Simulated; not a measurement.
# C4H5ClO at 3 levels of theory: results, times and hardware

C4H5ClO (SMILES O=C1CC(Cl)C1) has 11 atoms, and is taken here as neutral and with spin multiplicity 1. A run at the CCSD(T)/def2-SVP level (113 basis functions) took 12 s, on 2 threads of an Arm Neoverse V2.

Neighbour distances: C–Cl 1.79 Å, C–O 1.20 Å, C–C 1.54 to 1.55 Å, C–H 1.10 Å. Single points, computed with an electronic-structure code. Hardware for each run: 2 threads of an Arm Neoverse V2.
- MP2 (def2-TZVPP, 267 functions; 10 frozen orbitals): 6.3 s; energy −689.88264 hartree, correlation energy −1.06767 hartree
- CCSD(T) (def2-SVP, 113 functions; 10 frozen orbitals): 12 s; energy −689.32008 hartree, correlation energy −0.92749 hartree

No cost ratio is given, since the runs differ in settings.

Another geometry was used too. Neighbour distances: C–Cl 1.78 Å, C–O 1.19 Å, C–C 1.52 to 1.54 Å, C–H 1.09 Å. Single point, computed with an electronic-structure code. Settings: def2-SVP (113 functions); no search from other starts. r²SCAN-D4 took 1.6 s on 2 threads of an Arm Neoverse V2. Result: energy −690.35191 hartree.

The CCSD(T)/def2-SVP run was launched with `dft run input.yaml --threads 2 --pin off --max-ram 4350MiB --events-out events.jsonl --progress --plain --runs-dir runs`.

Each time is the wall time of a single run on a host shared with other jobs, which makes it rough. The program was a development build of December 2026, and later builds may differ in speed. Unless noted, its times include a search for a lower state from other starts. The results hold for the settings shown, and need not be converged.
